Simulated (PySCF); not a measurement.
# How long does PBE0 take for C6H10F2?

C6H10F2 (SMILES C=C(C)CC(C)(F)F) has 18 atoms, and is taken here as neutral and with spin multiplicity 1. An NMR calculation at the PBE0/pcSseg-1 level (186 basis functions) took 26 s in PySCF, on 1 thread of an Arm Neoverse V1.

Neighbour distances: C–F 1.37 Å, C–C 1.32 to 1.53 Å, C–H 1.08 to 1.09 Å. NMR calculations, run with PySCF 2.14.0 (with in-house routines). Settings: pcSseg-1 (186 functions); density fitting. Each one ran with 1 thread of an Arm Neoverse V1.
- LDA (also field gradients): 33 s; mean C shielding 94.3 ppm, mean H shielding 28.58 ppm, HOMO–LUMO gap 5.35 eV
- PBE0 (also field gradients): 26 s; mean C shielding 102.4 ppm, mean H shielding 29.06 ppm, HOMO–LUMO gap 7.59 eV
- ωB97X: 32 s; mean C shielding 105.0 ppm, mean H shielding 29.17 ppm, HOMO–LUMO gap 12.17 eV

No ratio to LDA is drawn for PBE0 or ωB97X, since the runs differ in settings.

Times are wall-clock times, each measured once on a shared host, where other jobs can slow it. Results belong to these settings; their convergence is not shown here.
